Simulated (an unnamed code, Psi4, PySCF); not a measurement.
# The cost of calculations on PO

PO has 2 atoms, and is taken here as neutral and with spin multiplicity 2. A run at the CCSDTQ/cc-pVDZ level (32 basis functions) needed 64 s in the unnamed code, on one NVIDIA H100 GPU and 2 threads of an AMD EPYC 7R13 (Zen 3).

Neighbour distances: P–O 1.72 Å. Single points, computed with the unnamed code.

| Method | Basis | Energy (hartree) | Correlation energy (hartree) | Wall time | Hardware | Notes |
| --- | --- | --- | --- | --- | --- | --- |
| PBE | cc-pVDZ (32 functions) | −416.27979 | – | 0.76 s | 1 thread, AMD EPYC 7R13 (Zen 3) | unrestricted |
| r²SCAN | cc-pVDZ (32 functions) | −416.44039 | – | 2.1 s | 1 thread, AMD EPYC 7R13 (Zen 3) | unrestricted |
| HF | cc-pVDZ (32 functions) | −415.55029 | – | 0.74 s | 1 thread, AMD EPYC 7R13 (Zen 3) | unrestricted |
| B3LYP | cc-pVDZ (32 functions) | −416.51938 | – | 1.2 s | 1 thread, AMD EPYC 7R13 (Zen 3) | unrestricted |
| PBE0 | cc-pVDZ (32 functions) | −416.28730 | – | 1.2 s | 1 thread, AMD EPYC 7R13 (Zen 3) | unrestricted |
| ωB97M-V | cc-pVDZ (32 functions) | −416.46025 | – | 2.9 s | 1 thread, AMD EPYC 7R13 (Zen 3) | unrestricted |
| B2PLYP | cc-pVDZ (32 functions) | −416.30420 | – | 2.6 s | 1 thread, AMD EPYC 7R13 (Zen 3) | 6 frozen orbitals; unrestricted |
| RPA@PBE | cc-pVDZ (32 functions) | −415.96991 | −0.48692 | 0.94 s | 1 thread, AMD EPYC 7R13 (Zen 3) | 6 frozen orbitals; unrestricted |
| FIC-NEVPT4(SD)(3,3) | 6-31G (22 functions) | −415.65025 | – | 0.45 s | 1 thread, Arm Neoverse V2 | restricted open-shell |
| CCSD(T) | cc-pVDZ (32 functions) | −415.84875 | −0.34361 | 4.2 s | 1 thread, AMD EPYC 7R13 (Zen 3) | 6 frozen orbitals; restricted open-shell |
| CCSDT | 6-31G (22 functions) | −415.66207 | −0.23090 | 3.5 s | 1 thread, Arm Neoverse V2 | 6 frozen orbitals; restricted open-shell; no search from other starts; also forces |
| CCSDT(Q) | cc-pVDZ (32 functions) | −415.85175 | −0.34661 | 13 s | 1 thread, AMD EPYC 7R13 (Zen 3) | 6 frozen orbitals; restricted open-shell |
| CCSDTQ | cc-pVDZ (32 functions) | −415.85200 | −0.34685 | 64 s | 1 × NVIDIA H100 + 2 threads, AMD EPYC 7R13 (Zen 3) | 6 frozen orbitals; restricted open-shell |
| full CI | 6-31G (22 functions) | −415.66425 | – | 3.5 min | 1 thread, Arm Neoverse V2 | 6 frozen orbitals; restricted open-shell |

No ratio to PBE/cc-pVDZ is drawn for the higher levels, because of different hardware or settings or searches for a lower state. ⟨S²⟩ of the unrestricted determinant reaches 1.55, against 0.75 for a pure spin state. CCSDTQ/cc-pVDZ lies 3.25 millihartree below CCSD(T)/cc-pVDZ. The T1 diagnostic reaches 0.049, so coupled cluster is less dependable here than usual.

Neighbour distances at the start: P–O 1.47 Å. Geometry optimisations, computed with the unnamed code. Settings: unrestricted.

| Method | Basis | Energy (hartree) | Correlation energy (hartree) | Dipole (D) | Wall time | Hardware | Notes |
| --- | --- | --- | --- | --- | --- | --- | --- |
| PBE-D4 | def2-TZVPP (73 functions) | −416.35713 | – | 1.90 | 5.4 s | 2 threads, Arm Neoverse N1 |  |
| r²SCAN-D4 | def2-TZVPP (73 functions) | −416.52243 | – | 1.93 | 12 s | 2 threads, Arm Neoverse N1 |  |
| B3LYP-D4 | def2-TZVPP (73 functions) | −416.60655 | – | 2.11 | 5.6 s | 2 threads, Arm Neoverse N1 |  |
| B2PLYP | def2-TZVPP (73 functions) | −416.42288 | – | – | 19 s | 2 threads, Arm Neoverse N1 | 6 frozen orbitals |
| MP2 | def2-TZVPP (73 functions) | −415.97619 | −0.35610 | – | 33 s | 1 thread, Intel Xeon at 2.5 GHz (Skylake/Cascade Lake) | 6 frozen orbitals |
| CCSD(T) | cc-pV(T+d)Z | −416.00624 | −0.38323 | – | 37 s | 2 threads, Intel Xeon at 2.7 GHz | 6 frozen orbitals |

No ratio to PBE-D4/def2-TZVPP is drawn for the higher levels, because of different hardware or settings or possibly different numbers of steps.

Neighbour distances: P–O 1.47 Å. Single points, run with Psi4 1.11. Settings: cc-pVTZ (64 functions); unrestricted.

| Method | Energy (hartree) | Correlation energy (hartree) | Dipole (D) | Hardware | Notes |
| --- | --- | --- | --- | --- | --- |
| PBE | −416.35133 | – | 1.75 | 1 thread, Intel Xeon 6975P-C (Granite Rapids) | also forces |
| r²SCAN | −416.51924 | – | 1.84 | 1 thread, Intel Xeon 6975P-C (Granite Rapids) | also forces |
| HF | −415.61951 | – | 2.59 | 1 thread, Intel Xeon 6975P-C (Granite Rapids) |  |
| ωB97M-V | −416.54631 | – | 2.09 | 1 thread, Intel Xeon 6975P-C (Granite Rapids) |  |
| DSD-PBEP86 | −416.18770 | – | – | 1 thread, Intel Xeon at 2.5 GHz (Skylake/Cascade Lake) | 6 frozen orbitals; density fitting for correlation |
| MP2 | −415.97479 | −0.35528 | – | 1 thread, Intel Xeon 6975P-C (Granite Rapids) | 6 frozen orbitals |
| MP3 | −415.97362 | −0.35411 | – | 1 thread, Intel Xeon at 2.5 GHz (Skylake/Cascade Lake) | 6 frozen orbitals |
| CCSD(T) | −416.00114 | −0.38163 | – | 1 thread, Intel Xeon 6975P-C (Granite Rapids) | 6 frozen orbitals |

MP2 gives 93 % of the correlation energy of CCSD(T).

Another geometry was used too. Neighbour distances: P–O 1.46 Å. Single points, computed with PySCF 2.14.0. Settings: cc-pVTZ (64 functions); unrestricted. Each run used 1 thread of an Arm Neoverse V1.

| Method | Energy (hartree) | Correlation energy (hartree) | Dipole (D) | Notes |
| --- | --- | --- | --- | --- |
| PBE | −416.34962 | – | 1.70 |  |
| r²SCAN | −416.51815 | – | 1.78 |  |
| PBE0 | −416.36949 | – | 1.92 |  |
| B2PLYP | −416.41876 | – | – | 6 frozen orbitals |
| CCSD(T) | −415.99981 | −0.37937 | – | 6 frozen orbitals |

The CCSDTQ/cc-pVDZ run was launched with `dft run in.yaml --threads 2 --pin off --events-out ev --progress --plain --max-ram 24576MiB --backend cuda --devices 0, --max-vram 18GiB`.

Times are wall-clock times, each measured once on a host shared with other jobs, which makes it rough. Other jobs may have used the GPU too. The times of the unnamed code are those of a development build of December 2026. Unless noted, its times include a search for a lower state from other starts. The results hold for the settings shown, and need not be converged.
